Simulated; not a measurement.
# Timings for BSi2HS: HF and r²SCAN

BSi2HS has 5 atoms, and is taken here as neutral and with spin multiplicity 1. A run at the r²SCAN-D4/def2-SVP level (73 basis functions) needed 1.2 s, on 1 thread of an Intel Xeon 6975P-C (Granite Rapids). Every run below took under ten seconds.

Neighbour distances: Si–S 2.22 Å, B–S 1.85 Å, B–Si 1.85 to 1.96 Å, Si–H 1.47 Å. Single points, computed with an electronic-structure code. Hardware for each run: 1 thread of an Intel Xeon 6975P-C (Granite Rapids).

| Method | Basis | Energy (hartree) | Wall time | Notes |
| --- | --- | --- | --- | --- |
| r²SCAN-D4 | def2-SVP (73 functions) | −1002.12268 | 1.2 s | no search from other starts |
| HF | STO-3G (33 functions) | −989.19585 | 0.16 s |  |

No cost ratio is given, since the runs differ in settings.

The r²SCAN-D4/def2-SVP run was launched with `dft run input.yaml --threads 1 --pin off --max-ram 2610MiB --events-out events.jsonl --progress --plain --runs-dir runs`.

Times are wall-clock times, each measured once on a host shared with other jobs, which makes it rough. The times of the program are those of a development build of December 2026. Unless noted, its times include a search for a lower state from other starts. Results belong to these settings; their convergence is not shown here.
